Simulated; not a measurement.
# The cost of calculations on CH3ClF

CH3ClF has 6 atoms, and is taken here as neutral and with spin multiplicity 2. A run at the CCSD(T)/def2-TZVPP level (146 basis functions) took 40 s, on 2 threads of an Intel Xeon Platinum 8375C (Ice Lake). Every run below took under a minute.

Neighbour distances: C–F 1.32 Å, Cl–H 1.30 Å, C–H 1.08 Å. No bond of normal length joins HCl and CH2F, which come within 2.02 Å. Single points, run with an electronic-structure code. Settings: unrestricted. Hardware for each run: 2 threads of an Intel Xeon Platinum 8375C (Ice Lake).

| Method | Basis | Energy (hartree) | Correlation energy (hartree) | Wall time | Notes |
| --- | --- | --- | --- | --- | --- |
| LDA | def2-TZVPP (146 functions) | −597.43736 | – | 0.90 s |  |
| PBE-D4 | def2-TZVPP (146 functions) | −599.61805 | – | 1.6 s |  |
| B97M-V | def2-TZVPP (146 functions) | −599.79428 | – | 5.5 s |  |
| r²SCAN-D4 | def2-TZVPP (146 functions) | −599.85953 | – | 2.8 s |  |
| HF | STO-3G (22 functions) | −591.66951 | – | 0.10 s |  |
| B3LYP-D4 | def2-TZVPP (146 functions) | −599.97946 | – | 2.0 s |  |
| PBE0-D4 | def2-TZVPP (146 functions) | −599.65913 | – | 2.2 s |  |
| ωB97M-V | def2-TZVPP (146 functions) | −599.87488 | – | 5.5 s |  |
| B2PLYP | def2-TZVPP (146 functions) | −599.73129 | – | 2.9 s | 7 frozen orbitals |
| MP2 | def2-QZVPP (274 functions) | −599.24372 | −0.65989 | 7.5 s | 7 frozen orbitals |
| RPA@PBE | def2-TZVPP (146 functions) | −599.51881 | −0.99330 | 2.9 s | 7 frozen orbitals |
| CCSD(T) | def2-TZVPP (146 functions) | −599.22654 | −0.66222 | 40 s | 7 frozen orbitals |

No ratio to PBE-D4/def2-TZVPP is drawn for the higher levels, because of different settings or searches for a lower state.

The CCSD(T)/def2-TZVPP run was launched with `dft run in.yaml --threads 2 --pin off --events-out ev --progress --plain --max-ram 4352MiB`.

Times are wall-clock times, each measured once on a shared host, where other jobs can slow it. The times of the program are those of a development build of December 2026. Unless noted, its times include a search for a lower state from other starts. The results hold for the settings shown, and need not be converged.
